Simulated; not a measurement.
# How long does r²SCAN take for BaMgH4?

The system is a crystal of composition BaMgH4. A relaxation of cell and atoms at the r²SCAN+rVV10 level (6 atoms, 6×6×6 k mesh) took 53 s, on 2 threads of an AMD EPYC 7R13 (Zen 3). Every run below took under a minute.

Starting cell: 6 atoms, space group Cmmm, edges of 4.970, 4.970 and 3.985 Å, angles of 90°, 90° and 100.7°, 16.12 Å³ per atom. Relaxation of cell and atoms, computed with an electronic-structure code. Further output: fields on a grid. Settings: plane waves to 500 eV with PAW; a 6×6×6 k mesh; no spin polarisation. r²SCAN+rVV10 took 53 s on 2 threads of an AMD EPYC 7R13 (Zen 3). Result: relaxed volume 16.48 Å³/atom, gap 1.25 eV.

Starting cell: 6 atoms, space group Cmmm, edges of 4.964, 4.964 and 3.326 Å, angles of 90°, 90° and 91.4°, 13.65 Å³ per atom. Relaxation of cell and atoms, run with an electronic-structure code. Further output: fields on a grid. Settings: plane waves to 420 eV with PAW; a 4×4×6 k mesh; no spin polarisation. PBEsol took 18 s on 2 threads of an AMD EPYC 7R13 (Zen 3). Result: relaxed volume 16.12 Å³/atom, gap 0.66 eV.

The r²SCAN+rVV10 run was launched with `dft run input.yaml --threads 2 --pin off --max-ram 18432MiB --backend cpu --events-out ev --progress --plain --runs-dir out`.

Times are wall-clock times, each measured once on a host shared with other jobs, which makes it rough. The times of the program are those of a development build of December 2026. Gaps are read on the k mesh, which can miss the band edges. The results hold for the settings shown, and need not be converged.
